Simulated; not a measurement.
# What LDA and CCSD(T) cost for C2F2O2

C2F2O2 (SMILES O=C(F)C(=O)F) has 6 atoms, and is taken here as neutral and with spin multiplicity 1. A run at the CCSD(T)/def2-QZVPP level (342 basis functions) finished in 13 s, on one NVIDIA H100 GPU and 2 threads of an AMD EPYC 7R13 (Zen 3). Every run below took under a minute.

Neighbour distances: C–F 1.32 Å, C–O 1.17 Å, C–C 1.53 Å. Single points, run with an electronic-structure code.

| Method | Basis | Energy (hartree) | Correlation energy (hartree) | HOMO–LUMO gap (eV) | Wall time | Hardware | Notes |
| --- | --- | --- | --- | --- | --- | --- | --- |
| LDA | def2-TZVPP (186 functions) | −423.53182 | – | 3.58 | 1.2 s | 2 threads, AMD EPYC 7R13 (Zen 3) |  |
| BLYP-D4 | def2-TZVPP (186 functions) | −426.49403 | – | 3.69 | 1.5 s | 2 threads, AMD EPYC 7R13 (Zen 3) |  |
| B97M-V | def2-TZVPP (186 functions) | −426.41211 | – | 4.41 | 7.5 s | 2 threads, AMD EPYC 7R13 (Zen 3) |  |
| r²SCAN-D4 | def2-TZVPP (186 functions) | −426.33682 | – | 4.14 | 3.6 s | 2 threads, AMD EPYC 7R13 (Zen 3) | also forces |
| BHLYP-D4 | def2-TZVPP (186 functions) | −426.33367 | – | 9.33 | 1.9 s | 2 threads, AMD EPYC 7R13 (Zen 3) |  |
| HSE06-D4 | def2-TZVPP (186 functions) | −426.07678 | – | 5.63 | 2.1 s | 2 threads, AMD EPYC 7R13 (Zen 3) |  |
| PBE0-D4 | def2-TZVPP (186 functions) | −426.09477 | – | 6.43 | 2.8 s | 2 threads, AMD EPYC 7R13 (Zen 3) |  |
| B2PLYP | def2-TZVPP (186 functions) | −426.26970 | – | – | 3.8 s | 2 threads, AMD EPYC 7R13 (Zen 3) | 6 frozen orbitals |
| RPA@PBE | def2-TZVPP (186 functions) | −426.29726 | −1.85779 | – | 4.8 s | 2 threads, AMD EPYC 7R13 (Zen 3) | 6 frozen orbitals |
| CCSD(T) | def2-TZVPP (186 functions) | −425.81084 | −1.29167 | – | 2.7 s | 1 × NVIDIA H100 + 2 threads, AMD EPYC 7R13 (Zen 3) | 6 frozen orbitals |
| CCSD(T) | def2-QZVPP (342 functions) | −425.92889 | −1.39137 | – | 13 s | 1 × NVIDIA H100 + 2 threads, AMD EPYC 7R13 (Zen 3) | 6 frozen orbitals |

At the same numerical settings on the same kind of machine, B2PLYP/def2-TZVPP took about 2.0 times as long as BHLYP-D4/def2-TZVPP. No ratio to BHLYP-D4/def2-TZVPP is drawn for RPA@PBE/def2-TZVPP, CCSD(T)/def2-TZVPP or CCSD(T)/def2-QZVPP, because of different hardware or settings or possibly different loads on the hosts.

The CCSD(T)/def2-QZVPP run was launched with `dft run in.yaml --threads 2 --pin off --events-out ev --progress --plain --max-ram 22528MiB --backend cuda --devices 0, --max-vram 18GiB`.

Times are wall-clock times, each measured once on a host shared with other jobs, which makes it rough. Other jobs may have used the GPU too. The program was a development build of December 2026, and later builds may differ in speed. Unless noted, its times include a search for a lower state from other starts. The results hold for the settings shown, and need not be converged.
